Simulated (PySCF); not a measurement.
# The cost of calculations on H2Cl2F2

H2Cl2F2 (SMILES ClCl.F.F) has 6 atoms, and is taken here as neutral and with spin multiplicity 1. An NMR calculation at the PBE0/pcSseg-2 level (186 basis functions) needed 10 s in PySCF, on 1 thread of an Intel Xeon 6975P-C (Granite Rapids). Every run below took under a minute.

Neighbour distances: Cl–Cl 2.03 Å, F–H 0.93 Å. No bond of normal length joins Cl2, HF and HF, which come within 1.76 Å. TDDFT calculation with polarisability, run with PySCF 2.14.0 (with in-house routines). Settings: def2-SVPD (116 functions); density fitting. CAM-B3LYP (6 singlets and 2 triplets) took 5.0 s on 1 thread of an Intel Xeon 6975P-C (Granite Rapids). Result: lowest singlet excitation 3.32 eV, HOMO–LUMO gap 7.80 eV.

The geometry is the same as above. NMR calculation with field gradients, run with PySCF 2.14.0 (with in-house routines). Settings: pcSseg-2 (186 functions); density fitting. PBE0 took 10 s on 1 thread of an Intel Xeon 6975P-C (Granite Rapids). Result: mean H shielding 26.08 ppm, HOMO–LUMO gap 5.37 eV.

Times are wall-clock times, each measured once on a host shared with other jobs, which makes it rough. Results belong to these settings; their convergence is not shown here.
